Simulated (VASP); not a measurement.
What PBE and r²SCAN cost for Rb2Hg

The system is a crystal of composition Rb2Hg. A run at the r²SCAN level (3 atoms, 8×8×10 k mesh) needed 19 min in VASP, with 1 MPI rank on an Intel Xeon Platinum 8259CL (Cascade Lake).

Cell: 3 atoms, space group P4/mmm, edges of 6.399, 6.399 and 4.432 Å, angles of 90°, 60.50 Å³ per atom. Single points with forces and stress, computed with VASP 6.6.1. Settings: an 8×8×10 k mesh; no spin polarisation.

Method  Basis                    Gap (eV)  Pressure (GPa)  Wall time  Hardware
PBE     PAW (Hg, Rb_sv), 500 eV  none      0.0             3.3 min    1 MPI rank, Intel Xeon
r²SCAN  PAW (Hg, Rb_sv), 520 eV  none      −0.3            19 min     1 MPI rank, Intel Xeon Platinum 8259CL (Cascade Lake)

No ratio is drawn from the two times, since the runs differ in hardware and settings. The time of r²SCAN includes a first step with PBE, which took 3.5 min.

Each step of the r²SCAN run was launched with:
    mpirun -np 1 vasp_std > vasp.out

Times are wall-clock times, each measured once on a shared host, where other jobs can slow it. Results belong to these settings; their convergence is not shown here.
